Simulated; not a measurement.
# What BLYP and CCSD(T) cost for C2H7GaOSi

C2H7GaOSi (SMILES C1[O][GaH][CH2][SiH2]1) has 12 atoms, and is taken here as neutral and with spin multiplicity 1. A run at the CCSD(T)/def2-TZVPP level (281 basis functions) finished in 5.2 min, on 4 threads of an Arm Neoverse V2. Every run below took under ten minutes.

Neighbour distances include: Ga–O 1.81 Å, Ga–C 1.97 Å, Si–C 1.87 to 1.91 Å, C–O 1.42 Å. Single points, run with an electronic-structure code. Each run used 4 threads of an Arm Neoverse V2.

| Method | Basis | Energy (hartree) | Correlation energy (hartree) | HOMO–LUMO gap (eV) | Dipole (D) | Wall time | Notes |
| --- | --- | --- | --- | --- | --- | --- | --- |
| BLYP-D4 | def2-TZVPP (281 functions) | −2370.11098 | – | 4.10 | – | 2.6 s |  |
| revPBE-D4 | def2-TZVPP (281 functions) | −2369.86160 | – | 4.20 | – | 2.6 s |  |
| B97M-V | def2-TZVPP (281 functions) | −2369.62085 | – | 4.53 | – | 10 s |  |
| r²SCAN-D4 | def2-TZVPP (281 functions) | −2369.96433 | – | 4.64 | 1.62 | 6.5 s | also forces |
| HSE06-D4 | def2-TZVPP (281 functions) | −2369.52185 | – | 5.48 | – | 4.3 s |  |
| LC-ωPBE | def2-TZVPP (281 functions) | −2369.64979 | – | 11.02 | – | 3.2 s |  |
| PBE0-D4 | def2-TZVPP (281 functions) | −2369.53798 | – | 6.25 | – | 4.0 s |  |
| PBE-QIDH | def2-TZVPP (281 functions) | −2369.08710 | – | – | – | 7.5 s | 17 frozen orbitals |
| MP2 | def2-QZVPP (540 functions) | −2368.22595 | −1.22956 | – | – | 32 s | 17 frozen orbitals |
| RPA@PBE | def2-TZVPP (281 functions) | −2368.38202 | −1.52534 | – | – | 7.0 s | 17 frozen orbitals |
| CCSD(T) | def2-TZVPP (281 functions) | −2367.94638 | −1.00657 | – | – | 5.2 min | 17 frozen orbitals |

At the same numerical settings on the same kind of machine, PBE-QIDH/def2-TZVPP took about 2.9 times as long as BLYP-D4/def2-TZVPP, RPA@PBE/def2-TZVPP about 2.7 times and CCSD(T)/def2-TZVPP about 120 times. No ratio to BLYP-D4/def2-TZVPP is drawn for r²SCAN-D4/def2-TZVPP or MP2/def2-QZVPP, since the runs differ in settings.

The CCSD(T)/def2-TZVPP run was launched with `dft run in.yaml --threads 4 --pin off --events-out ev --progress --plain --max-ram 10444MiB`.

Times are wall-clock times, each measured once on a host shared with other jobs, which makes it rough. The program was a development build of December 2026, and later builds may differ in speed. Unless noted, its times include a search for a lower state from other starts. The results hold for the settings shown, and need not be converged.
